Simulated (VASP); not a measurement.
# What PBE and HSE06 cost for ThSb3

The system is a crystal of composition ThSb3. A run at the HSE06 level (4 atoms, 4×4×4 k mesh) took 24 min in VASP, with 1 MPI rank on an Intel Xeon.

Cell: 4 atoms, space group Pm-3m, edges of 4.788 Å, angles of 90°, 27.44 Å³ per atom. Single points, run with VASP 6.6.1. Settings: no spin polarisation. Each one ran with 1 MPI rank on an Intel Xeon.
- PBE (plane waves to 500 eV with PAW (Sb, Th); 8×8×8 mesh): 56 s; no gap, pressure 0.0 GPa
- HSE06 (plane waves to 400 eV with PAW (Sb, Th); 4×4×4 mesh): 24 min; no gap, pressure −2.0 GPa

No cost ratio is given, since the runs differ in settings. The time of HSE06 includes a first step with PBE, which took 14 s.

Each step of the HSE06 run was launched with `mpirun -np 1 vasp_std > vasp.out`.

Each time is the wall time of a single run on a host shared with other jobs, which makes it rough. Results belong to these settings; their convergence is not shown here.
